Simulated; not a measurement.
Zr2C at 2 levels of theory: results, times and hardware

The system is a crystal of composition Zr2C. A run at the r²SCAN level (6 atoms, 10×8×6 k mesh) took 46 s, on 1 thread of an Intel Xeon Platinum 8375C (Ice Lake). Every run below took under a minute.

Starting cell: 6 atoms, space group Pmmn, edges of 3.776, 4.897 and 5.904 Å, angles of 90°, 18.20 Å³ per atom. Relaxation of cell and atoms, run with an electronic-structure code. Settings: plane waves to 420 eV with PAW; a 4×3×3 k mesh; no spin polarisation. PBE took 27 s on 1 thread of an Arm Neoverse V1. Result: relaxed volume 17.26 Å³/atom, no gap.

Another cell: 6 atoms, space group Pmmn, edges of 3.323, 4.686 and 6.671 Å, angles of 90°, 17.31 Å³ per atom. Single point with forces and stress, computed with an electronic-structure code. Settings: plane waves to 500 eV with PAW; a 10×8×6 k mesh; no spin polarisation. r²SCAN took 46 s on 1 thread of an Intel Xeon Platinum 8375C (Ice Lake). Result: no gap, pressure 0.2 GPa, largest force 0.043 eV/Å.

The r²SCAN run was launched with:
    dft run input.yaml --threads 1 --pin off --max-ram 2560MiB --backend cpu --events-out ev --progress --plain --runs-dir out

Each time is the wall time of a single run on a host shared with other jobs, which makes it rough. The times of the program are those of a development build of December 2026. The results hold for the settings shown, and need not be converged.
